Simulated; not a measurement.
MgZnO2 at 2 levels of theory: results, times and hardware

The system is a periodic cell of composition MgZnO2. A run at the HSE06 level (16 atoms, 4×4×4 k mesh) needed 5.1 min, on 8 threads of an Intel Xeon at 2.7 GHz. Every run below took under ten minutes.

Cell: 16 atoms, space group P1, edges of 6.104, 6.105 and 6.513 Å, angles of 105.6°, 105.6° and 115.5°, 11.83 Å³ per atom. Single points with forces, stress and bands on a path, run with an electronic-structure code. Settings: plane waves to 420 eV with PAW; no spin polarisation.

Method  k mesh  Gap (eV)  Pressure (GPa)  Largest force (eV/Å)  Wall time  Hardware
PBEsol  6×6×6   1.93      0.0             0.001                 40 s       4 threads, Intel Xeon Platinum 8488C (Sapphire Rapids)
HSE06   4×4×4   3.73      0.6             0.164                 5.1 min    8 threads, Intel Xeon at 2.7 GHz

No cost ratio is given, since the runs differ in hardware and settings.

The HSE06 run was launched with:
    dft run input.yaml --threads 8 --pin off --max-ram 20480MiB --backend cpu --events-out ev --progress --plain --runs-dir out

Times are wall-clock times, each measured once on a shared host, where other jobs can slow it. The program was a development build of December 2026, and later builds may differ in speed. Gaps are read on the k mesh, which can miss the band edges. Results belong to these settings; their convergence is not shown here.
